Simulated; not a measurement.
# What r²SCAN and CCSD(T) cost for NaNH2S

NaNH2S (SMILES N[S][Na]) has 5 atoms, and is taken here as neutral and with spin multiplicity 1. A run at the CCSD(T)/def2-TZVPP level (133 basis functions) needed 27 s, on 1 thread of an Arm Neoverse V1. Every run below took under a minute.

Neighbour distances: Na–S 2.52 Å, N–S 1.78 Å, N–H 1.02 Å. Single points, run with an electronic-structure code. Each one ran with 1 thread of an Arm Neoverse V1.
- PBE0 (def2-TZVPD, 136 functions; also forces): 4.5 s; energy −616.17157 hartree, HOMO–LUMO gap 2.86 eV, dipole 8.90 D
- CCSD(T) (def2-TZVPP, 133 functions; 7 frozen orbitals): 27 s; energy −615.64235 hartree, correlation energy −0.61505 hartree

No ratio is drawn from the two times, since the runs differ in settings.

Another geometry was used too. Neighbour distances: Na–S 2.51 Å, N–S 1.77 Å, N–H 1.02 Å. Single point, computed with an electronic-structure code. Settings: def2-SVP (57 functions); no search from other starts. r²SCAN-D4 took 1.7 s on 1 thread of an Arm Neoverse V1. Result: energy −616.12938 hartree.

The CCSD(T)/def2-TZVPP run was launched with `dft run input.yaml --threads 1 --pin off --max-ram 2610MiB --events-out events.jsonl --progress --plain --runs-dir runs`.

Times are wall-clock times, each measured once on a host shared with other jobs, which makes it rough. The program was a development build of December 2026, and later builds may differ in speed. Unless noted, its times include a search for a lower state from other starts. The results hold for the settings shown, and need not be converged.
